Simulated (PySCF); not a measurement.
# Timings for DyH4O2: PBE, CAM-B3LYP and more

DyH4O2 has 7 atoms, and is taken here with a charge of +3 and with spin multiplicity 1. A run at the CAM-B3LYP level (81 basis functions) finished in 3.3 s in PySCF, on 2 threads of an Arm Neoverse V2, building on an earlier run. Every run below took under ten seconds.

Neighbour distances: Dy–O 2.22 Å, O–H 1.00 to 1.01 Å. Single points with forces, run with PySCF 2.14.0. Settings: Dy lcecp-1-SVP with ECP55, O def2-SVP, H def2-SVP (81 functions); density fitting; 9 f electrons in the core, outside the multiplicity; started from an earlier run. Hardware for each run: 2 threads of an Arm Neoverse V2.

| Method | Energy (hartree) | HOMO–LUMO gap (eV) | Wall time |
| --- | --- | --- | --- |
| PBE | −188.45494 | 5.20 | 2.8 s |
| r²SCAN | −188.55450 | 6.09 | 3.8 s |
| CAM-B3LYP | −188.52904 | 10.40 | 3.3 s |
| ωB97X | −188.58498 | 12.97 | 3.3 s |

No ratio to PBE is drawn for r²SCAN, CAM-B3LYP or ωB97X, because of a start from an earlier run.

The CAM-B3LYP run was launched with `OMP_NUM_THREADS=2 python run.py`.

Each time is the wall time of a single run on a host shared with other jobs, which makes it rough. Results belong to these settings; their convergence is not shown here.
